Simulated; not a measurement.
# What PBE and PBE0 cost for Cs2H

Cs2H has 3 atoms, and is taken here with a charge of −1 and with spin multiplicity 3, which need not be its ground state. A run at the PBE0-D4/def2-TZVPD level (73 basis functions) needed 1.5 s, on 4 threads of an Arm Neoverse V2. Every run below took under ten seconds.

Neighbour distances: Cs–Cs 4.55 Å, Cs–H 2.68 Å. Single points, run with an electronic-structure code. Settings: def2-TZVPD (73 functions); unrestricted; no search from other starts; core potential. Each one ran with 4 threads of an Arm Neoverse V2.
- PBE-D4 (started from an earlier run): 1.9 s; energy −40.90861 hartree
- r²SCAN-D4 (started from an earlier run): 2.8 s; energy −40.90549 hartree
- PBE0-D4: 1.5 s; energy −40.89315 hartree

No ratio to PBE-D4 is drawn for r²SCAN-D4 or PBE0-D4, because of different settings or a start from an earlier run. The highest filled level lies above zero in at least one run, where the extra charge is then held only by the finite basis.

The PBE0-D4 run was launched with `dft run in.yaml --threads 4 --pin off --events-out ev --progress --plain --max-ram 3916MiB`.

Each time is the wall time of a single run on a host shared with other jobs, which makes it rough. The times of the program are those of a development build of December 2026. Results belong to these settings; their convergence is not shown here.
